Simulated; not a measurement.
# HoH12O6: results and run times by method

HoH12O6 has 19 atoms, and is taken here with a charge of +3 and with spin multiplicity 5, which need not be its ground state. A run at the RPA@PBE/def2-SVP level (222 basis functions) needed 37 s, on 4 threads of an Arm Neoverse V2, building on an earlier run. Every run below took under five minutes.

Neighbour distances: Ho–O 2.31 Å, O–H 0.99 Å. Single points, computed with an electronic-structure code. Settings: unrestricted; no search from other starts; core potential. Hardware for each run: 4 threads of an Arm Neoverse V2.

| Method | Basis | Energy (hartree) | Correlation energy (hartree) | Wall time | Notes |
| --- | --- | --- | --- | --- | --- |
| PBE-D4 | def2-SVP (222 functions) | −1405.37569 | – | 30 s | started from an earlier run |
| r²SCAN-D4 | def2-TZVP (351 functions) | −1405.83350 | – | 2.1 min | started from an earlier run; also forces |
| HF | def2-mTZVP (249 functions) | −1401.20064 | – | 60 s |  |
| HSE06-D4 | def2-TZVP (351 functions) | −1405.75197 | – | 3.2 min | started from an earlier run |
| PBE0-D4 | def2-SVP (222 functions) | −1405.19944 | – | 43 s | started from an earlier run |
| MP2 | def2-SVP (222 functions) | −1402.89443 | −2.18694 | 17 s | 10 frozen orbitals; started from an earlier run |
| RPA@PBE | def2-SVP (222 functions) | −1403.65163 | −3.07980 | 37 s | 10 frozen orbitals; started from an earlier run |

No ratio to PBE-D4/def2-SVP is drawn for the higher levels, because of different settings or a start from an earlier run.

The RPA@PBE/def2-SVP run was launched with `dft run in.yaml --threads 4 --pin off --events-out ev --progress --plain --max-ram 6963MiB`.

Each time is the wall time of a single run on a host shared with other jobs, which makes it rough. The program was a development build of December 2026, and later builds may differ in speed. Results belong to these settings; their convergence is not shown here.
